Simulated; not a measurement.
# How long does r²SCAN take for C2HFGaMg?

C2HFGaMg has 6 atoms, and is taken here with a charge of −1 and with spin multiplicity 1. A run at the r²SCAN-D4/def2-SVPD level (130 basis functions) took 3.3 s, on 2 threads of an Arm Neoverse V1.

Neighbour distances include: Mg–Ga 3.21 Å, Ga–F 2.01 Å, Mg–F 2.33 Å, Mg–C 2.02 Å. No bond of normal length joins C2FGaMg and H, which come within 2.34 Å. Single points, computed with an electronic-structure code. Hardware for each run: 2 threads of an Arm Neoverse V1.
- r²SCAN-D4 (def2-SVPD, 130 functions; no search from other starts): 3.3 s; energy −2300.97280 hartree
- HF (STO-3G, 43 functions): 0.85 s; energy −2270.96072 hartree

No ratio is drawn from the two times, since the runs differ in settings.

The r²SCAN-D4/def2-SVPD run was launched with `dft run input.yaml --threads 2 --pin off --max-ram 4350MiB --events-out events.jsonl --progress --plain --runs-dir runs`.

Times are wall-clock times, each measured once on a host shared with other jobs, which makes it rough. The program was a development build of December 2026, and later builds may differ in speed. Unless noted, its times include a search for a lower state from other starts. The results hold for the settings shown, and need not be converged.
